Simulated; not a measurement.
# How long does CCSD(T) take for Al3Si?

Al3Si has 4 atoms, and is taken here as neutral and with spin multiplicity 2. A run at the CCSD(T)/def2-TZVPP level (168 basis functions) took 14 s, on 4 threads of an Intel Xeon 6975P-C (Granite Rapids), building on an earlier run. Every run below took under a minute.

Neighbour distances: Al–Si 2.38 to 2.69 Å, Al–Al 2.55 Å. Single points, run with an electronic-structure code. Settings: unrestricted; no search from other starts. Each one ran with 4 threads of an Intel Xeon 6975P-C (Granite Rapids).

| Method | Basis | Energy (hartree) | Correlation energy (hartree) | Dipole (D) | Wall time | Notes |
| --- | --- | --- | --- | --- | --- | --- |
| BLYP-D4 | def2-TZVP (148 functions) | −1016.76918 | – | – | 1.2 s | started from an earlier run |
| PBE-D4 | def2-TZVP (148 functions) | −1016.20876 | – | – | 1.1 s | started from an earlier run |
| B97M-V | def2-TZVP (148 functions) | −1016.48751 | – | – | 4.3 s | started from an earlier run |
| r²SCAN-D4 | def2-TZVP (148 functions) | −1016.63022 | – | – | 5.5 s | started from an earlier run |
| HF | 6-31G (52 functions) | −1014.48626 | – | – | 0.25 s |  |
| LC-ωPBE | def2-TZVP (148 functions) | −1016.32537 | – | – | 4.0 s | started from an earlier run |
| PBE0-D4 | def2-TZVP (148 functions) | −1016.28215 | – | – | 3.5 s | started from an earlier run |
| ωB97M-V | def2-TZVP (148 functions) | −1016.65498 | – | 0.46 | 12 s | started from an earlier run; also forces |
| MP2 | def2-TZVP (148 functions) | −1014.88914 | −0.27514 | – | 1.7 s | 20 frozen orbitals; started from an earlier run |
| RPA@PBE | def2-TZVP (148 functions) | −1015.11958 | −0.56818 | – | 1.6 s | 20 frozen orbitals; started from an earlier run |
| CCSD(T) | def2-TZVPP (168 functions) | −1014.96808 | −0.35388 | – | 14 s | 20 frozen orbitals; started from an earlier run |

No ratio to PBE-D4/def2-TZVP is drawn for the higher levels, because of different settings or a start from an earlier run. ⟨S²⟩ of the unrestricted determinant reaches 1.70, against 0.75 for a pure spin state. The T1 diagnostic reaches 0.088, so coupled cluster is less dependable here than usual.

The CCSD(T)/def2-TZVPP run was launched with `dft run in.yaml --threads 4 --pin off --events-out ev --progress --plain --max-ram 3916MiB`.

Times are wall-clock times, each measured once on a shared host, where other jobs can slow it. The program was a development build of December 2026, and later builds may differ in speed. The results hold for the settings shown, and need not be converged.
